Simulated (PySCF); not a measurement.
# The cost of calculations on C2H7PS2Si

C2H7PS2Si (SMILES P[SiH]1SCCS1) has 13 atoms, and is taken here as neutral and with spin multiplicity 1. A TDDFT calculation at the PBE0/def2-SVPD level (198 basis functions) took 46 s in PySCF, on 1 thread of an Arm Neoverse N1.

Neighbour distances include: Si–S 2.15 to 2.16 Å, Si–P 2.24 Å, C–S 1.82 Å, C–C 1.51 Å. TDDFT calculations with polarisability, computed with PySCF 2.14.0 (with in-house routines). Settings: def2-SVPD (198 functions); density fitting. Each one ran with 1 thread of an Arm Neoverse N1.
- PBE (3 singlets): 43 s; lowest singlet excitation 4.47 eV, HOMO–LUMO gap 4.38 eV
- PBE0 (6 singlets and 2 triplets; also fields on a grid): 46 s; lowest singlet excitation 5.02 eV, HOMO–LUMO gap 6.38 eV

No ratio is drawn from the two times, since the runs differ in settings.

Each time is the wall time of a single run on a shared host, where other jobs can slow it. The results hold for the settings shown, and need not be converged.
